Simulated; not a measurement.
What r²SCAN and CCSD(T) cost for GeSi2NH9

GeSi2NH9 (SMILES N[SiH2][GeH2][SiH3]) has 13 atoms, and is taken here as neutral and with spin multiplicity 1. A run at the CCSD(T)/def2-SVP level (127 basis functions) took 32 s, on 2 threads of an Intel Xeon at 2.5 GHz (Skylake/Cascade Lake). Every run below took under a minute.

Neighbour distances include: Ge–Si 2.38 to 2.40 Å, Si–N 1.74 Å, Ge–H 1.54 to 1.55 Å, Si–H 1.49 to 1.50 Å. Single points, computed with an electronic-structure code. Each one ran with 2 threads of an Intel Xeon at 2.5 GHz (Skylake/Cascade Lake).

Method   Basis                       Energy (hartree)  Correlation energy (hartree)  HOMO–LUMO gap (eV)  Dipole (D)  Wall time  Notes
PBE0     def2-TZVPD (258 functions)  −2715.64420       –                             6.53                0.97        29 s       also forces
MP2      def2-TZVPP (289 functions)  −2713.73091       −0.73663                      –                   –           24 s       20 frozen orbitals
CCSD(T)  def2-SVP (127 functions)    −2713.14222       −0.69022                      –                   –           32 s       20 frozen orbitals

No ratio to PBE0/def2-TZVPD is drawn for MP2/def2-TZVPP or CCSD(T)/def2-SVP, since the runs differ in settings.

Another geometry was used too. Neighbour distances include: Ge–Si 2.34 Å, Si–N 1.72 Å, Ge–H 1.52 Å, Si–H 1.46 to 1.47 Å. Single point, run with an electronic-structure code. Settings: def2-SVP (127 functions); no search from other starts. r²SCAN-D4 took 5.7 s on 2 threads of an Intel Xeon at 2.5 GHz (Skylake/Cascade Lake). Result: energy −2715.58742 hartree, HOMO–LUMO gap 5.46 eV.

The CCSD(T)/def2-SVP run was launched with:
    dft run input.yaml --threads 2 --pin off --max-ram 5220MiB --events-out events.jsonl --progress --plain --runs-dir runs

Times are wall-clock times, each measured once on a shared host, where other jobs can slow it. The program was a development build of December 2026, and later builds may differ in speed. Unless noted, its times include a search for a lower state from other starts. The results hold for the settings shown, and need not be converged.
